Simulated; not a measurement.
# Timings for CsHS2O7: PBE and r²SCAN

The system is a periodic cell of composition CsHS2O7. A run at the r²SCAN level (22 atoms, 4×3×3 k mesh) needed 2.7 min, on 1 thread of an Arm Neoverse V1. Every run below took under five minutes.

Cell: 22 atoms, space group P-1, edges of 5.525, 8.211 and 8.898 Å, angles of 94.4°, 101.9° and 105.8°, 17.10 Å³ per atom. Single points with forces, stress, populations, fields on a grid and field gradients, computed with an electronic-structure code. Settings: a 4×3×3 k mesh; no spin polarisation. Each one ran with 1 thread of an Arm Neoverse V1.

| Method | Basis | Gap (eV) | Pressure (GPa) | Largest force (eV/Å) | Wall time |
| --- | --- | --- | --- | --- | --- |
| PBE | PAW, 420 eV | 5.37 | 0.9 | 0.399 | 82 s |
| r²SCAN | PAW, 500 eV | 6.03 | −2.7 | 0.590 | 2.7 min |

No ratio is drawn from the two times, since the runs differ in settings.

The r²SCAN run was launched with `dft run input.yaml --threads 1 --pin off --max-ram 2560MiB --backend cpu --events-out ev --progress --plain --runs-dir out`.

Each time is the wall time of a single run on a shared host, where other jobs can slow it. The times of the program are those of a development build of December 2026. Gaps are read on the k mesh, which can miss the band edges. Results belong to these settings; their convergence is not shown here.
